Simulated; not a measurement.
# B2SiH5S: results and run times by method

B2SiH5S has 9 atoms, and is taken here with a charge of +1 and with spin multiplicity 1. A run at the CCSD(T)/def2-TZVPP level (216 basis functions) took 51 s, on 2 threads of an Intel Xeon Platinum 8259CL (Cascade Lake). Every run below took under a minute.

Neighbour distances include: Si–S 2.20 Å, B–S 1.69 Å, B–Si 2.00 to 2.30 Å, B–B 1.64 Å. Single points, computed with an electronic-structure code. Settings: def2-TZVPP (216 functions). Hardware for each run: 2 threads of an Intel Xeon Platinum 8259CL (Cascade Lake).
- PBE-D4: 2.8 s; energy −739.74082 hartree
- r²SCAN-D4: 4.8 s; energy −740.05643 hartree
- B3LYP-D4: 3.8 s; energy −740.19743 hartree
- PBE0-D4: 4.0 s; energy −739.81304 hartree, HOMO–LUMO gap 6.81 eV
- ωB97M-V: 11 s; energy −740.05958 hartree
- CCSD(T) (12 frozen orbitals): 51 s; energy −739.07366 hartree, correlation energy −0.57468 hartree

At the same numerical settings on the same kind of machine, r²SCAN-D4 took about 1.7 times as long as PBE-D4, ωB97M-V about 3.7 times and CCSD(T) about 18 times.

The CCSD(T) run was launched with `dft run in.yaml --threads 2 --pin off --events-out ev --progress --plain --max-ram 4352MiB`.

Times are wall-clock times, each measured once on a host shared with other jobs, which makes it rough. The program was a development build of December 2026, and later builds may differ in speed. Unless noted, its times include a search for a lower state from other starts. The results hold for the settings shown, and need not be converged.
